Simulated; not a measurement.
The cost of calculations on C2H4AlN

C2H4AlN has 8 atoms, and is taken here as neutral and with spin multiplicity 1. A run at the CCSD(T)/def2-TZVPP level (191 basis functions) took 46 s, on 2 threads of an Arm Neoverse V1. Every run below took under a minute.

Neighbour distances include: Al–C 1.92 Å, C–N 1.21 Å, C–C 1.31 Å, Al–H 1.58 Å. Single points, run with an electronic-structure code. Settings: def2-TZVPP (191 functions). Each run used 2 threads of an Arm Neoverse V1.

Method     Energy (hartree)  Correlation energy (hartree)  HOMO–LUMO gap (eV)  Wall time  Notes
PBE-D4     −375.50834        –                             –                   2.1 s
r²SCAN-D4  −375.70543        –                             –                   4.3 s
B3LYP-D4   −375.84761        –                             –                   2.4 s
PBE0-D4    −375.53467        –                             5.74                2.7 s
ωB97M-V    −375.73515        –                             –                   9.0 s
CCSD(T)    −375.08718        −0.64305                      –                   46 s       8 frozen orbitals

On like hardware and at like settings, r²SCAN-D4 took about 2.1 times as long as PBE-D4, ωB97M-V about 4.4 times and CCSD(T) about 22 times.

Neighbour distances at the start include: Al–C 1.96 Å, C–N 1.21 Å, C–C 1.30 Å, Al–H 1.55 Å. Geometry optimisations, computed with an electronic-structure code.

Method     Basis                      Energy (hartree)  Dipole (D)  Wall time  Hardware                    Notes
r²SCAN-D4  6-31G* (72 functions)      −375.62093        1.69        34 s       1 thread, Arm Neoverse V1   no search from other starts
PBE0-D4    def2-TZVP (154 functions)  −375.53296        1.53        51 s       2 threads, Arm Neoverse V1

No ratio is drawn from the two times, since the runs differ in hardware and settings.

The CCSD(T)/def2-TZVPP run was launched with:
    dft run in.yaml --threads 2 --pin off --events-out ev --progress --plain --max-ram 4352MiB

Times are wall-clock times, each measured once on a host shared with other jobs, which makes it rough. The program was a development build of December 2026, and later builds may differ in speed. Unless noted, its times include a search for a lower state from other starts. The results hold for the settings shown, and need not be converged.
